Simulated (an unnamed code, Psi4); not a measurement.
# Li2H2S2 at 9 levels of theory: results, times and hardware

Li2H2S2 has 6 atoms, and is taken here as neutral and with spin multiplicity 3, which need not be its ground state. A run at the CCSD/def2-TZVP level (114 basis functions) needed 2.3 min in Psi4, on 1 thread of an Intel Xeon Platinum 8488C (Sapphire Rapids).

Neighbour distances: Li–S 2.33 Å, Li–Li 2.82 Å, S–H 1.32 Å. Single points, run with Psi4 1.11. Settings: def2-TZVP (114 functions); unrestricted.

| Method | Energy (hartree) | Correlation energy (hartree) | Dipole (D) | Wall time | Hardware | Notes |
| --- | --- | --- | --- | --- | --- | --- |
| HF | −811.12416 | – | 0.80 | 7.2 s | 1 thread, AMD EPYC 7R43 (Zen 3) |  |
| CAM-B3LYP | −812.62056 | – | 0.60 | 34 s | 1 thread, Intel Xeon 6975P-C (Granite Rapids) |  |
| DSD-PBEP86 | −811.96604 | – | – | 24 s | 1 thread, Intel Xeon 6975P-C (Granite Rapids) | 10 frozen orbitals; density fitting for correlation |
| MP2 | −811.55041 | −0.42625 | – | 16 s | 1 thread, AMD EPYC 7R43 (Zen 3) | 10 frozen orbitals |
| MP3 | −811.60059 | −0.47643 | – | 24 s | 1 thread, Intel Xeon 6975P-C (Granite Rapids) | 10 frozen orbitals |
| CCSD | −811.60307 | −0.47890 | – | 2.3 min | 1 thread, Intel Xeon Platinum 8488C (Sapphire Rapids) | 10 frozen orbitals |

No ratio to HF is drawn for the higher levels, since the runs differ in hardware or settings. MP2 gives 89 % of the correlation energy of CCSD.

Another geometry was used too. Neighbour distances: Li–S 2.32 Å, Li–Li 2.61 Å, S–H 1.35 Å. Single points, run with the unnamed code. Settings: def2-TZVP (114 functions); unrestricted; no search from other starts. Each one ran with 4 threads of an Arm Neoverse V2.

| Method | Energy (hartree) | Notes |
| --- | --- | --- |
| PBE-D4 | −812.25503 | started from an earlier run |
| r²SCAN-D4 | −812.57101 | started from an earlier run |
| PBE0-D4 | −812.31640 |  |

No ratio to PBE-D4 is drawn for r²SCAN-D4 or PBE0-D4, because of different settings or a start from an earlier run.

The CCSD run was launched with `psi4 --qcschema h2li2s2.json -n 1 --memory 1600MB`.

Each time is the wall time of a single run on a host shared with other jobs, which makes it rough. Results belong to these settings; their convergence is not shown here.
